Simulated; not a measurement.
# How long does r²SCAN take for LaCu3?

The system is a crystal of composition LaCu3. A run at the r²SCAN level (4 atoms, 8×8×8 k mesh) took 9.1 s, on 2 threads of an Arm Neoverse V2. Every run below took under ten seconds.

Cell: 4 atoms, space group Pm-3m, edges of 4.271 Å, angles of 90°, 19.48 Å³ per atom. Single points with forces, stress and populations, run with an electronic-structure code. Settings: an 8×8×8 k mesh; no spin polarisation. Hardware for each run: 2 threads of an Arm Neoverse V2.

| Method | Basis | Gap (eV) | Pressure (GPa) | Wall time | Notes |
| --- | --- | --- | --- | --- | --- |
| LDA | PAW, 420 eV | none | −6.8 | 3.8 s |  |
| PBEsol | PAW, 420 eV | none | −4.2 | 3.9 s |  |
| r²SCAN | PAW, 500 eV | none | −1.6 | 9.1 s | also fields on a grid |

No ratio to LDA is drawn for r²SCAN, since the runs differ in settings.

The r²SCAN run was launched with `dft run input.yaml --threads 2 --pin off --max-ram 2662MiB --backend cpu --events-out ev --progress --plain --runs-dir out`.

Each time is the wall time of a single run on a host shared with other jobs, which makes it rough. The times of the program are those of a development build of December 2026. Results belong to these settings; their convergence is not shown here.
